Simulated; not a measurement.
# What r²SCAN and CCSD(T) cost for C3H5BClF

C3H5BClF (SMILES CBC=C(F)Cl) has 11 atoms, and is taken here as neutral and with spin multiplicity 1. A run at the CCSD(T)/def2-SVP level (113 basis functions) took 14 s, on 2 threads of an Intel Xeon at 2.7 GHz.

Neighbour distances include: C–Cl 1.72 Å, C–F 1.32 Å, C–C 1.35 Å, B–C 1.54 to 1.56 Å. Single points, run with an electronic-structure code. Each one ran with 2 threads of an Intel Xeon at 2.7 GHz.
- MP2 (def2-TZVPP, 267 functions; 10 frozen orbitals): 9.3 s; energy −701.24548 hartree, correlation energy −1.02649 hartree
- CCSD(T) (def2-SVP, 113 functions; 10 frozen orbitals): 14 s; energy −700.66093 hartree, correlation energy −0.88290 hartree

No cost ratio is given, since the runs differ in settings.

Another geometry was used too. Neighbour distances include: C–Cl 1.71 Å, C–F 1.34 Å, C–C 1.33 Å, B–C 1.54 to 1.57 Å. Single point, computed with an electronic-structure code. Settings: def2-SVP (113 functions); no search from other starts. r²SCAN-D4 took 1.7 s on 2 threads of an Intel Xeon at 2.7 GHz. Result: energy −701.70689 hartree.

The CCSD(T)/def2-SVP run was launched with `dft run input.yaml --threads 2 --pin off --max-ram 4350MiB --events-out events.jsonl --progress --plain --runs-dir runs`.

Each time is the wall time of a single run on a shared host, where other jobs can slow it. The program was a development build of December 2026, and later builds may differ in speed. Unless noted, its times include a search for a lower state from other starts. The results hold for the settings shown, and need not be converged.
